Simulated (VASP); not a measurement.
# AlCl2: results and run times by method

The system is a periodic cell of composition AlCl2. A run at the r²SCAN level (3 atoms, 1×1×1 k mesh) took 19 min in VASP, with 1 MPI rank on an AMD EPYC (Zen 5).

Starting cell: 3 atoms, edges of 15.000, 15.500 and 16.000 Å, angles of 90°. Relaxations of the atoms, computed with VASP 6.6.1. Further output: populations. Settings: plane waves to 450 eV with PAW (Al, Cl); a 1×1×1 k mesh; spin-polarised; symmetry off. Each run used 1 MPI rank on an AMD EPYC (Zen 5).

| Method | Gap (eV) | Net moment (μB) | Wall time |
| --- | --- | --- | --- |
| PBE-D3(BJ) | 1.51 | 1.00 | 51 min |
| PBEsol | 1.55 | 1.00 | 46 min |

No cost ratio is given, because of possibly different numbers of steps.

Cell: 3 atoms, edges of 15.000, 15.500 and 16.000 Å, angles of 90°. Its atoms' positions may differ from those above. Single point with forces, stress and populations, run with VASP 6.6.1. Settings: plane waves to 440 eV with PAW (Al, Cl); a 1×1×1 k mesh; spin-polarised; symmetry off. r²SCAN took 19 min with 1 MPI rank on an AMD EPYC (Zen 5). Result: gap 2.33 eV, largest force 0.046 eV/Å, net moment 1.00 μB.

The time of r²SCAN includes a first step with PBE, which took 6.5 min.

Each step of the r²SCAN run was launched with `mpirun -np 1 vasp_gam > vasp.out`.

Times are wall-clock times, each measured once on a host shared with other jobs, which makes it rough. Gaps lie between the cell's highest filled and lowest empty level on the k mesh. Results belong to these settings; their convergence is not shown here.
